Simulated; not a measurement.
# The cost of calculations on C3H2Ca

C3H2Ca (SMILES [CH][C]1[C][CaH]1) has 6 atoms, and is taken here as neutral and with spin multiplicity 3, which need not be its ground state. A run at the r²SCAN-D4/def2-SVP level (76 basis functions) needed 4.2 s, on 1 thread of an Arm Neoverse V1. Every run below took under ten seconds.

Neighbour distances: Ca–C 2.23 to 2.82 Å, C–C 1.26 to 1.30 Å, Ca–H 1.76 Å, C–H 1.05 Å. Single points, computed with an electronic-structure code. Settings: unrestricted. Each run used 1 thread of an Arm Neoverse V1.

| Method | Basis | Energy (hartree) | Wall time | Notes |
| --- | --- | --- | --- | --- |
| r²SCAN-D4 | def2-SVP (76 functions) | −792.62909 | 4.2 s | no search from other starts |
| HF | STO-3G (30 functions) | −783.07926 | 0.28 s |  |

No cost ratio is given, since the runs differ in settings. ⟨S²⟩ of the unrestricted determinant reaches 2.47, against 2.00 for a pure spin state.

The r²SCAN-D4/def2-SVP run was launched with `dft run input.yaml --threads 1 --pin off --max-ram 2610MiB --events-out events.jsonl --progress --plain --runs-dir runs`.

Each time is the wall time of a single run on a shared host, where other jobs can slow it. The times of the program are those of a development build of December 2026. Unless noted, its times include a search for a lower state from other starts. The results hold for the settings shown, and need not be converged.
